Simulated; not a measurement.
# SnN3H6F: results and run times by method

SnN3H6F (SMILES N[NH][SnH]([NH2])[F]) has 11 atoms, and is taken here as neutral and with spin multiplicity 1. A run at the CCSD(T)/def2-SVP level (112 basis functions) finished in 17 s, on 2 threads of an AMD EPYC 7B13 (Zen 3). Every run below took under a minute.

Neighbour distances include: Sn–F 1.95 Å, Sn–N 2.01 to 2.03 Å, N–N 1.40 Å, Sn–H 1.71 Å. Single points, computed with an electronic-structure code. Settings: core potential. Each one ran with 2 threads of an AMD EPYC 7B13 (Zen 3).

| Method | Basis | Energy (hartree) | Correlation energy (hartree) | Wall time | Notes |
| --- | --- | --- | --- | --- | --- |
| MP2 | def2-TZVPP (258 functions) | −480.96347 | −1.22379 | 6.6 s | 8 frozen orbitals |
| CCSD(T) | def2-SVP (112 functions) | −480.26691 | −0.87693 | 17 s | 8 frozen orbitals |

No ratio is drawn from the two times, since the runs differ in settings.

Another geometry was used too. Neighbour distances include: Sn–F 2.01 Å, Sn–N 2.04 to 2.13 Å, N–N 1.42 Å, Sn–H 1.77 Å. Single point, run with an electronic-structure code. Settings: def2-SVP (112 functions); no search from other starts; core potential. r²SCAN-D4 took 1.7 s on 2 threads of an AMD EPYC 7B13 (Zen 3). Result: energy −481.70808 hartree, HOMO–LUMO gap 2.84 eV.

The CCSD(T)/def2-SVP run was launched with `dft run input.yaml --threads 2 --pin off --max-ram 5220MiB --events-out events.jsonl --progress --plain --runs-dir runs`.

Each time is the wall time of a single run on a host shared with other jobs, which makes it rough. The program was a development build of December 2026, and later builds may differ in speed. Unless noted, its times include a search for a lower state from other starts. The results hold for the settings shown, and need not be converged.
